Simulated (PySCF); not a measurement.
What LC-ωPBE and PBE0 cost for C6H9NOSi

C6H9NOSi (SMILES N#CC1CC([SiH3])CC1=O) has 18 atoms, and is taken here as neutral and with spin multiplicity 1. An NMR calculation at the PBE0/pcSseg-1 level (205 basis functions) finished in 37 s in PySCF, on 1 thread of an AMD EPYC 7B13 (Zen 3).

Neighbour distances include: Si–C 1.92 Å, C–O 1.20 Å, C–N 1.14 Å, C–C 1.44 to 1.54 Å. NMR calculations, run with PySCF 2.14.0 (with in-house routines). Settings: pcSseg-1 (205 functions); density fitting. Each one ran with 1 thread of an AMD EPYC 7B13 (Zen 3).

Method   Mean C shielding (ppm)  Mean H shielding (ppm)  HOMO–LUMO gap (eV)  Wall time  Notes
LC-ωPBE  109.4                   28.69                   11.69               48 s       continuum solvent, tetrahydrofuran
PBE0     107.7                   28.69                   6.45                37 s

No cost ratio is given, since the runs differ in settings.

Times are wall-clock times, each measured once on a host shared with other jobs, which makes it rough. Results belong to these settings; their convergence is not shown here.
